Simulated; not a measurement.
What PBE and r²SCAN cost for LiPdZn2

The system is a crystal of composition LiPdZn2. A relaxation of cell and atoms at the r²SCAN level (4 atoms, 14×14×14 k mesh) took 82 s, on 1 thread of an Arm Neoverse V2.

Starting cell: 4 atoms, space group Fm-3m, edges of 4.311 Å, angles of 60°, 14.16 Å³ per atom. Relaxations of cell and atoms, computed with an electronic-structure code. Settings: a 14×14×14 k mesh; no spin polarisation.

Method  Basis        Relaxed volume (Å³/atom)  Gap (eV)  Wall time  Hardware
PBE     PAW, 420 eV  14.22                     none      27 s       1 thread, Arm Neoverse V1
r²SCAN  PAW, 500 eV  13.71                     none      82 s       1 thread, Arm Neoverse V2

No cost ratio is given, since the runs differ in hardware and settings.

The r²SCAN run was launched with:
    dft run input.yaml --threads 1 --pin off --max-ram 2560MiB --backend cpu --events-out ev --progress --plain --runs-dir out

Each time is the wall time of a single run on a shared host, where other jobs can slow it. The program was a development build of December 2026, and later builds may differ in speed. The results hold for the settings shown, and need not be converged.
